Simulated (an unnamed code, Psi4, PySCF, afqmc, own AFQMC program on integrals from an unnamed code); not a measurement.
The cost of calculations on CH2N

CH2N has 4 atoms, and is taken here as neutral and with spin multiplicity 2. A run at the CCSDT(Q)/cc-pVTZ level (88 basis functions) needed 14 s in the unnamed code, on one NVIDIA H100 GPU and 2 threads of an AMD EPYC 7R13 (Zen 3).

Neighbour distances: C–N 1.48 Å, C–H 1.09 Å. Single points, run with the unnamed code.

Method    Basis                       Energy (hartree)  Correlation energy (hartree)  Dipole (D)  Wall time  Hardware                                            Notes
PBE       cc-pVTZ (88 functions)      −93.84557         –                             –           1.1 s      1 × NVIDIA H100 + 2 threads, AMD EPYC 7R13 (Zen 3)  unrestricted
r²SCAN    cc-pVTZ (88 functions)      −93.90778         –                             2.24        1.2 s      1 × NVIDIA H100 + 2 threads, AMD EPYC 7R13 (Zen 3)  unrestricted; also forces
HF        cc-pVTZ (88 functions)      −93.42922         –                             –           1.2 s      1 thread, AMD EPYC 7R13 (Zen 3)                     unrestricted
B3LYP     cc-pVTZ (88 functions)      −93.96428         –                             –           1.6 s      1 × NVIDIA H100 + 2 threads, AMD EPYC 7R13 (Zen 3)  unrestricted
PBE0      cc-pVTZ (88 functions)      −93.84389         –                             2.23        1.3 s      1 × NVIDIA H100 + 2 threads, AMD EPYC 7R13 (Zen 3)  unrestricted; also forces
ωB97M-V   cc-pVTZ (88 functions)      −93.91594         –                             2.25        1.7 s      1 × NVIDIA H100 + 2 threads, AMD EPYC 7R13 (Zen 3)  unrestricted; also forces
PBE-QIDH  cc-pVTZ (88 functions)      −93.81861         –                             –           2.1 s      1 × NVIDIA H100 + 2 threads, AMD EPYC 7R13 (Zen 3)  2 frozen orbitals; unrestricted
MP2       STO-3G (12 functions)       −92.30192         −0.05567                      –           0.06 s     1 thread, Arm Neoverse V2                           2 frozen orbitals; unrestricted; no search from other starts
RPA@PBE   cc-pVTZ (88 functions)      −93.94677         −0.57590                      –           1.8 s      1 × NVIDIA H100 + 2 threads, AMD EPYC 7R13 (Zen 3)  2 frozen orbitals; unrestricted
CCSD(T)   def2-TZVPP (90 functions)   −93.77564         −0.34311                      –           5.5 s      1 × NVIDIA H100 + 2 threads, AMD EPYC 7R13 (Zen 3)  2 frozen orbitals; unrestricted
CCSD(T)   def2-QZVPP (174 functions)  −93.79838         −0.36197                      –           2.6 min    4 threads, AMD EPYC 7571                            2 frozen orbitals; unrestricted
CCSDT     6-31G (22 functions)        −93.55272         −0.23418                      –           9.0 s      1 thread, Arm Neoverse V2                           2 frozen orbitals; restricted open-shell; also forces
CCSDT(Q)  cc-pVTZ (88 functions)      −93.77915         −0.34993                      –           14 s       1 × NVIDIA H100 + 2 threads, AMD EPYC 7R13 (Zen 3)  2 frozen orbitals; unrestricted
CCSDTQ    STO-3G (12 functions)       −92.35385         −0.10736                      –           21 s       1 thread, Arm Neoverse V2                           2 frozen orbitals; unrestricted; density fitting

No ratio to PBE/cc-pVTZ is drawn for the higher levels, because of different hardware or settings or searches for a lower state. ⟨S²⟩ of the unrestricted determinant reaches 1.56, against 0.75 for a pure spin state. The T1 diagnostic reaches 0.090, so coupled cluster is less dependable here than usual.

Another geometry was used too. Neighbour distances: C–N 1.24 Å, C–H 1.10 Å. The geometry need not be a minimum. Single points, computed with afqmc (an in-house AFQMC program). Settings: unrestricted; 11 correlated electrons; integrals made beforehand.

Method    Basis                   Energy (hartree)  Hardware                                               Notes
AFQMC/HF  cc-pVDZ (38 functions)  −93.73139         1 thread, Intel Xeon Platinum 8488C (Sapphire Rapids)  phaseless, with the HF trial state; statistical error 2.30 millihartree
AFQMC/HF  cc-pVTZ (88 functions)  −93.82502         1 × NVIDIA H100 + 2 threads, AMD EPYC 7R13 (Zen 3)     phaseless, with the HF trial state; statistical error 1.00 millihartree

Neighbour distances: C–N 1.24 Å, C–H 1.10 Å. Single points, computed with Psi4 1.11. Settings: def2-TZVPP (90 functions); unrestricted. Each one ran with 1 thread of an Intel Xeon at 2.5 GHz (Skylake/Cascade Lake).

Method      Energy (hartree)  Correlation energy (hartree)  Dipole (D)  Notes
PBE         −93.90010         –                             2.43
TPSS        −94.03659         –                             2.42
HF          −93.46943         –                             2.46
PBE0        −93.90401         –                             2.47
DSD-PBEP86  −93.84740         –                             –           2 frozen orbitals; density fitting for correlation
MP2         −93.77776         −0.30832                      –           2 frozen orbitals
MP3         −93.79898         −0.32955                      –           2 frozen orbitals
CCSD(T)     −93.82517         −0.35573                      –           2 frozen orbitals

On like hardware and at like settings, PBE0 took about as long as PBE. No ratio to PBE is drawn for the other higher levels, because of different settings or possibly different loads on the hosts. ⟨S²⟩ of the unrestricted determinant reaches 0.93, against 0.75 for a pure spin state. MP2 gives 87 % of the correlation energy of CCSD(T). The T1 diagnostic reaches 0.060, so coupled cluster is less dependable here than usual.

Another geometry was used too. Neighbour distances: C–N 1.24 Å, C–H 1.11 Å. Single points, computed with PySCF 2.14.0 (with in-house routines). Settings: unrestricted.

Method         Basis                            Energy (hartree)  Correlation energy (hartree)  Dipole (D)  Hardware                   Notes
PBE-D3(BJ)     def2-TZVP (74 functions)         −93.90088         –                             2.44        1 thread, Arm Neoverse N1  density fitting
r²SCAN-D3(BJ)  def2-TZVP (74 functions)         −93.96378         –                             2.48        1 thread, Arm Neoverse N1  density fitting
HF             jun-cc-pV(T+d)Z (106 functions)  −93.46647         –                             2.47        1 thread, Arm Neoverse V2  density fitting
PBE0-D3(BJ)    jun-cc-pV(T+d)Z (106 functions)  −93.90266         –                             2.51        1 thread, Arm Neoverse N1  density fitting
MP2            jun-cc-pV(T+d)Z (106 functions)  −93.77764         −0.31114                      –           1 thread, Arm Neoverse V2  2 frozen orbitals
CCSD(T)        jun-cc-pV(T+d)Z (106 functions)  −93.82573         −0.35924                      –           1 thread, Arm Neoverse V2  2 frozen orbitals

No ratio to PBE-D3(BJ)/def2-TZVP is drawn for the higher levels, since the runs differ in hardware or settings. ⟨S²⟩ of the unrestricted determinant reaches 0.94, against 0.75 for a pure spin state. MP2/jun-cc-pV(T+d)Z gives 87 % of the correlation energy of CCSD(T)/jun-cc-pV(T+d)Z. The T1 diagnostic reaches 0.062, so coupled cluster is less dependable here than usual.

The CCSDT(Q)/cc-pVTZ run was launched with:
    dft run in.yaml --threads 2 --pin off --events-out ev --progress --plain --max-ram 16896MiB --backend cuda --devices 0, --max-vram 18GiB

Times are wall-clock times, each measured once on a shared host, where other jobs can slow it. Other jobs may have used the GPU too. The times of the unnamed code are those of a development build of December 2026. Unless noted, its times include a search for a lower state from other starts. The results hold for the settings shown, and need not be converged.
